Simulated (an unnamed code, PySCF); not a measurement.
How long does CCSD(T) take for C4H7N3S?

C4H7N3S (SMILES CSc1nncn1C) has 15 atoms, and is taken here as neutral and with spin multiplicity 1. A run at the CCSD(T)/def2-SVP level (151 basis functions) needed 28 s in the unnamed code, on 4 threads of an Intel Xeon Platinum 8259CL (Cascade Lake).

Neighbour distances: C–S 1.76 to 1.82 Å, N–N 1.37 Å, C–N 1.30 to 1.45 Å, C–H 1.09 to 1.10 Å. Single points, computed with the unnamed code. Hardware for each run: 4 threads of an Intel Xeon Platinum 8259CL (Cascade Lake).

Method   Basis                       Energy (hartree)  Correlation energy (hartree)  Wall time  Notes
MP2      def2-TZVPP (357 functions)  −717.95730        −1.43850                      11 s       12 frozen orbitals
CCSD(T)  def2-SVP (151 functions)    −717.28034        −1.26372                      28 s       12 frozen orbitals

No ratio is drawn from the two times, since the runs differ in settings.

Another geometry was used too. Neighbour distances: C–S 1.74 to 1.80 Å, N–N 1.36 Å, C–N 1.30 to 1.44 Å, C–H 1.09 to 1.10 Å. TDDFT calculation with polarisability, computed with PySCF 2.14.0 (with in-house routines). Settings: def2-SVPD (223 functions); density fitting; continuum solvent, acetonitrile; PBE0 (6 singlets). Result: lowest singlet excitation 5.50 eV, HOMO–LUMO gap 6.91 eV.

Another geometry was used too. Neighbour distances: C–S 1.73 to 1.81 Å, N–N 1.34 Å, C–N 1.30 to 1.43 Å, C–H 1.07 to 1.09 Å. Single point, computed with the unnamed code. Settings: def2-SVP (151 functions); no search from other starts. r²SCAN-D4 took 2.0 s on 4 threads of an Intel Xeon Platinum 8259CL (Cascade Lake). Result: energy −718.49158 hartree.

The CCSD(T)/def2-SVP run was launched with:
    dft run input.yaml --threads 4 --pin off --max-ram 7830MiB --events-out events.jsonl --progress --plain --runs-dir runs

Times are wall-clock times, each measured once on a shared host, where other jobs can slow it. The unnamed code was a development build of December 2026, and later builds may differ in speed. Unless noted, its times include a search for a lower state from other starts. The results hold for the settings shown, and need not be converged.
